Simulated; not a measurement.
# The cost of calculations on In3Ga5As8

The system is a periodic cell of composition In3Ga5As8. A run at the HSE06 level (64 atoms, 1×1×1 k mesh) took 68 s, on one NVIDIA GB300 GPU and 8 threads of an Arm Neoverse V2. Every run below took under five minutes.

Cell: 64 atoms, space group P1, edges of 11.658 Å, angles of 90°, 24.75 Å³ per atom. Single point with forces, populations and analysis of states, run with an electronic-structure code. Settings: plane waves to 420 eV with PAW; a 1×1×1 k mesh; no spin polarisation. HSE06 took 68 s on one NVIDIA GB300 GPU and 8 threads of an Arm Neoverse V2. Result: gap 0.84 eV, largest force 0.112 eV/Å.

Starting cell: 64 atoms, space group P1, edges of 11.645 Å, angles of 90°, 24.67 Å³ per atom. Relaxation of the atoms and part of the cell, computed with an electronic-structure code. Further output: populations. Settings: plane waves to 420 eV with PAW; a 1×1×1 shifted k mesh; no spin polarisation. PBEsol took 8.9 s on one NVIDIA GB300 GPU and 8 threads of an Arm Neoverse V2. Result: relaxed volume 24.75 Å³/atom, gap 1.32 eV.

The HSE06 run was launched with `dft run in.yaml --threads 8 --pin off --max-ram 118750MiB --runs-dir r --events-out ev --progress --plain --backend cuda --devices 0,`.

Times are wall-clock times, each measured once on a shared host, where other jobs can slow it. Other jobs may have used the GPU too. The program was a development build of December 2026, and later builds may differ in speed. Gaps are read on the k mesh, which can miss the band edges. Results belong to these settings; their convergence is not shown here.
